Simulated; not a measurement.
# How long does HSE06 take for B32P31?

The system is a supercell of composition B32P31. A run at the HSE06 level (63 atoms, 1×1×1 shifted k mesh) needed 12 s, on one NVIDIA GB200 GPU and 8 threads of an Arm Neoverse V2. Every run below took under a minute.

Cell: 63 atoms, edges of 9.040 Å, angles of 90°, 11.73 Å³ per atom. Single point with forces, populations and analysis of states, run with an electronic-structure code. Settings: plane waves to 420 eV with PAW; a 1×1×1 shifted k mesh; spin-polarised; symmetry off. HSE06 took 12 s on one NVIDIA GB200 GPU and 8 threads of an Arm Neoverse V2. Result: largest force 0.062 eV/Å.

At one k point in this cell, the results of HSE06 may be off.

Starting cell: 63 atoms, edges of 9.040 Å, angles of 90°, 11.73 Å³ per atom. Its atoms' positions may differ from those above. Relaxation of the atoms, run with an electronic-structure code. Further output: populations. Settings: plane waves to 420 eV with PAW; a 1×1×1 shifted k mesh; spin-polarised; symmetry off. PBEsol took 3.2 s on one NVIDIA GB200 GPU and 8 threads of an Arm Neoverse V2. Result: gap 0.62 eV, net moment 1.00 μB.

The HSE06 run was launched with `dft run in.yaml --threads 8 --pin off --max-ram 118750MiB --runs-dir r --events-out ev --progress --plain --backend cuda --devices 0, --max-vram 170GiB`.

Each time is the wall time of a single run on a host shared with other jobs, which makes it rough. Other jobs may have used the GPU too. The program was a development build of December 2026, and later builds may differ in speed. With spin, its times can include a search for a lower state. Gaps lie between the cell's highest filled and lowest empty level on the k mesh. The results hold for the settings shown, and need not be converged.
